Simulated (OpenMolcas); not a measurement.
# CH2ClNS: results and run times by method

CH2ClNS (SMILES N=C(S)Cl) has 6 atoms, and is taken here as neutral and with spin multiplicity 1. A run at the MP2/pcseg-1 level (74 basis functions) took 9.3 s in OpenMolcas, on 1 thread of an Arm Neoverse V1.

Neighbour distances include: C–Cl 1.76 Å, C–S 1.74 Å, C–N 1.24 Å, S–H 1.33 Å. Single points with forces, computed with OpenMolcas 26.06. Hardware for each run: 1 thread of an Arm Neoverse V1.

| Method | Basis | Energy (hartree) | Correlation energy (hartree) | HOMO–LUMO gap (eV) | Dipole (D) | Wall time | Notes |
| --- | --- | --- | --- | --- | --- | --- | --- |
| PBE | 6-31G (48 functions) | −951.84055 | – | 5.10 | 1.20 | 13 s |  |
| TPSS | def2-SVPD (110 functions) | −952.17545 | – | 5.02 | 0.64 | 68 s |  |
| HF | def2-SVP (74 functions) | −950.14155 | – | 14.29 | 0.65 | 5.7 s |  |
| B3LYP | 6-31G* (72 functions) | −952.42272 | – | 6.84 | 0.78 | 21 s | Cartesian functions |
| PBE0 | def2-SVP (74 functions) | −951.69702 | – | 7.29 | 0.70 | 21 s |  |
| MP2 | pcseg-1 (74 functions) | −950.95330 | −0.55820 | – | – | 9.3 s | 12 frozen orbitals |

At the same numerical settings on the same kind of machine, PBE0/def2-SVP took about 3.7 times as long as HF/def2-SVP. No ratio to HF/def2-SVP is drawn for B3LYP/6-31G* or MP2/pcseg-1, since the runs differ in settings.

The MP2/pcseg-1 run was launched with `pymolcas mol.input > mol.log`.

Each time is the wall time of a single run on a host shared with other jobs, which makes it rough. Results belong to these settings; their convergence is not shown here.
